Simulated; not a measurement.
# The cost of calculations on MoRu3

The system is a crystal of composition MoRu3. A run at the r²SCAN level (4 atoms, 12×12×12 k mesh) needed 71 s, on 1 thread of an Arm Neoverse V2. Every run below took under five minutes.

Cell: 4 atoms, space group Pm-3m, edges of 3.850 Å, angles of 90°, 14.27 Å³ per atom. Single points with forces, stress, bands on a path, DOS, Bader charges and populations, run with an electronic-structure code. Settings: a 12×12×12 k mesh; no spin polarisation. Hardware for each run: 1 thread of an Arm Neoverse V2.
- PBE (plane waves to 420 eV with PAW; also fields on a grid): 42 s; no gap, pressure 0.0 GPa
- PBEsol (plane waves to 420 eV with PAW): 40 s; no gap, pressure −9.7 GPa
- r²SCAN (plane waves to 500 eV with PAW; also fields on a grid): 71 s; no gap, pressure −5.5 GPa

No ratio to PBE is drawn for r²SCAN, since the runs differ in settings.

The r²SCAN run was launched with `dft run input.yaml --threads 1 --pin off --max-ram 2560MiB --backend cpu --events-out ev --progress --plain --runs-dir out`.

Times are wall-clock times, each measured once on a shared host, where other jobs can slow it. The program was a development build of December 2026, and later builds may differ in speed. The results hold for the settings shown, and need not be converged.
